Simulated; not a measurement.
# The cost of calculations on YS

YS has 2 atoms, and is taken here as neutral and with spin multiplicity 4, which need not be its ground state. A run at the CCSDT(Q)/def2-TZVPP level (98 basis functions) took 40 s, on one NVIDIA H100 GPU and 2 threads of an AMD EPYC 7R13 (Zen 3).

Neighbour distances: Y–S 2.55 Å. Single points, run with an electronic-structure code. Settings: def2-TZVPP (98 functions); unrestricted; core potential.

| Method | Energy (hartree) | Correlation energy (hartree) | Dipole (D) | Wall time | Hardware | Notes |
| --- | --- | --- | --- | --- | --- | --- |
| PBE | −436.28020 | – | – | 5.5 s | 1 × NVIDIA H100 + 2 threads, AMD EPYC 7R13 (Zen 3) |  |
| r²SCAN | −436.44004 | – | 4.16 | 14 s | 1 × NVIDIA H100 + 2 threads, AMD EPYC 7R13 (Zen 3) | also forces |
| HF | −435.41045 | – | – | 12 s | 1 thread, AMD EPYC 7R13 (Zen 3) |  |
| B3LYP | −436.48032 | – | – | 2.3 s | 1 × NVIDIA H100 + 2 threads, AMD EPYC 7R13 (Zen 3) |  |
| HSE06 | −436.29124 | – | – | 10 s | 1 × NVIDIA H100 + 2 threads, AMD EPYC 7R13 (Zen 3) |  |
| ωB97M-V | −436.34539 | – | 3.85 | 9.5 s | 1 × NVIDIA H100 + 2 threads, AMD EPYC 7R13 (Zen 3) | also forces |
| B2PLYP | −436.17931 | – | – | 6.0 s | 1 × NVIDIA H100 + 2 threads, AMD EPYC 7R13 (Zen 3) | 9 frozen orbitals |
| RPA@PBE | −435.73063 | −0.34715 | – | 28 s | 1 × NVIDIA H100 + 2 threads, AMD EPYC 7R13 (Zen 3) | 9 frozen orbitals |
| CCSD(T) | −435.60896 | −0.19851 | – | 25 s | 1 × NVIDIA H100 + 2 threads, AMD EPYC 7R13 (Zen 3) | 9 frozen orbitals; also forces |
| CCSDT(Q) | −435.61055 | −0.20009 | – | 40 s | 1 × NVIDIA H100 + 2 threads, AMD EPYC 7R13 (Zen 3) | 9 frozen orbitals |

No ratio to PBE is drawn for the higher levels, because of different settings or searches for a lower state. CCSDT(Q) lies 1.59 millihartree below CCSD(T).

The CCSDT(Q) run was launched with `dft run in.yaml --threads 2 --pin off --events-out ev --progress --plain --max-ram 15360MiB --backend cuda --devices 0, --max-vram 18GiB`.

Each time is the wall time of a single run on a shared host, where other jobs can slow it. Other jobs may have used the GPU too. The times of the program are those of a development build of December 2026. Unless noted, its times include a search for a lower state from other starts. The results hold for the settings shown, and need not be converged.
